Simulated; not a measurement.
# Timings for ZrNH2F3: PBE, CCSD(T) and more

ZrNH2F3 has 7 atoms, and is taken here as neutral and with spin multiplicity 3, which need not be its ground state. A run at the CCSD(T)/def2-SVP level (97 basis functions) finished in 34 s, on 2 threads of an Intel Xeon 6975P-C (Granite Rapids). Every run below took under a minute.

Neighbour distances: Zr–F 1.91 to 1.92 Å, Zr–N 2.02 Å, N–H 1.02 Å. Single points, computed with an electronic-structure code. Settings: def2-TZVP (176 functions); unrestricted; no search from other starts; core potential. Each run used 4 threads of an Arm Neoverse V1.

| Method | Energy (hartree) | Wall time | Notes |
| --- | --- | --- | --- |
| PBE-D4 | −402.47878 | 4.0 s | started from an earlier run |
| r²SCAN-D4 | −402.68174 | 10 s | started from an earlier run |
| PBE0-D4 | −402.44530 | 12 s |  |

No ratio to PBE-D4 is drawn for r²SCAN-D4 or PBE0-D4, because of different settings or a start from an earlier run.

Another geometry was used too. Neighbour distances: Zr–F 1.92 to 1.93 Å, Zr–N 2.40 Å, N–H 1.03 Å. Single points, computed with an electronic-structure code. Settings: unrestricted; core potential. Hardware for each run: 2 threads of an Intel Xeon 6975P-C (Granite Rapids).

| Method | Basis | Energy (hartree) | Correlation energy (hartree) | Wall time | Notes |
| --- | --- | --- | --- | --- | --- |
| MP2 | def2-TZVPP (208 functions) | −402.10057 | −1.26181 | 8.1 s | 4 frozen orbitals |
| CCSD(T) | def2-SVP (97 functions) | −401.35122 | −0.96993 | 34 s | 4 frozen orbitals |

No ratio is drawn from the two times, since the runs differ in settings.

The CCSD(T)/def2-SVP run was launched with `dft run input.yaml --threads 2 --pin off --max-ram 5220MiB --events-out events.jsonl --progress --plain --runs-dir runs`.

Each time is the wall time of a single run on a shared host, where other jobs can slow it. The program was a development build of December 2026, and later builds may differ in speed. Unless noted, its times include a search for a lower state from other starts. The results hold for the settings shown, and need not be converged.
